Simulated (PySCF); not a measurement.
# What PBE0 and HSE06 cost for C6H7NO2

C6H7NO2 (SMILES C=C1CC1(C=O)C(N)=O) has 16 atoms, and is taken here as neutral and with spin multiplicity 1. An NMR calculation at the HSE06/pcSseg-1 level (188 basis functions) needed 1.9 min in PySCF, on 1 thread of an Intel Xeon at 2.7 GHz. Every run below took under five minutes.

Neighbour distances include: C–O 1.21 Å, C–N 1.34 Å, C–C 1.30 to 1.54 Å, N–H 1.01 Å. NMR calculations with field gradients, run with PySCF 2.14.0 (with in-house routines). Settings: pcSseg-1 (188 functions); density fitting. Hardware for each run: 1 thread of an Intel Xeon at 2.7 GHz.
- HSE06: 1.9 min; mean C shielding 71.7 ppm, mean H shielding 26.14 ppm, HOMO–LUMO gap 5.39 eV
- PBE0: 45 s; mean C shielding 72.6 ppm, mean H shielding 26.13 ppm, HOMO–LUMO gap 6.18 eV

No ratio is drawn from the two times, since the runs differ in settings.

Each time is the wall time of a single run on a shared host, where other jobs can slow it. Results belong to these settings; their convergence is not shown here.
